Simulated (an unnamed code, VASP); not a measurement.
# What r²SCAN cost for K3ScF6

The system is a crystal of composition K3ScF6. A relaxation of cell and atoms at the r²SCAN+rVV10 level (10 atoms, 4×4×4 k mesh) needed 3.2 h in VASP, with 1 MPI rank on an AMD EPYC (Zen 5).

Starting cell: 10 atoms, space group R-3, edges of 6.194 Å, angles of 61.6°, 17.41 Å³ per atom. Relaxation of cell and atoms, computed with VASP 6.6.1. Settings: plane waves to 660 eV with PAW (F, K_sv, Sc_sv); a 4×4×4 k mesh; no spin polarisation. r²SCAN+rVV10 took 3.2 h with 1 MPI rank on an AMD EPYC (Zen 5). Result: relaxed volume 17.03 Å³/atom, gap 7.51 eV.

The time of r²SCAN+rVV10 includes a first relaxation with PBE, which took 26 min.

Starting cell: 10 atoms, space group R-3, edges of 6.289 Å, angles of 60.9°, 17.94 Å³ per atom. Relaxation of cell and atoms, run with the unnamed code. Further output: fields on a grid. Settings: plane waves to 420 eV with PAW; a 4×4×4 k mesh; no spin polarisation; PBEsol. Result: relaxed volume 17.42 Å³/atom, gap 6.71 eV.

Each step of the r²SCAN+rVV10 run was launched with `mpirun -np 1 vasp_std > vasp.out`.

Each time is the wall time of a single run on a host shared with other jobs, which makes it rough. The unnamed code was a development build of December 2026. Gaps are read on the k mesh, which can miss the band edges. Results belong to these settings; their convergence is not shown here.
